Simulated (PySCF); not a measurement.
# C4H10P at 2 levels of theory: results, times and hardware

C4H10P (SMILES CC(C)(C)[PH-]) has 15 atoms, and is taken here with a charge of −1 and with spin multiplicity 1. An NMR calculation at the PBE0/def2-TZVP level (221 basis functions) took 33 s in PySCF, on 1 thread of an Arm Neoverse V2.

Neighbour distances: C–P 1.90 Å, C–C 1.53 Å, P–H 1.36 Å, C–H 1.09 to 1.10 Å. NMR calculations with field gradients, computed with PySCF 2.14.0 (with in-house routines). Settings: density fitting. Hardware for each run: 1 thread of an Arm Neoverse V2.
- B97-2 (3-21G, 69 functions): 3.9 s; mean C shielding 173.6 ppm, mean H shielding 32.00 ppm, HOMO–LUMO gap 5.11 eV
- PBE0 (def2-TZVP, 221 functions; also a triplet excitation): 33 s; mean C shielding 149.2 ppm, mean H shielding 30.54 ppm, HOMO–LUMO gap 3.80 eV

No ratio is drawn from the two times, since the runs differ in settings.

Each time is the wall time of a single run on a host shared with other jobs, which makes it rough. Results belong to these settings; their convergence is not shown here.
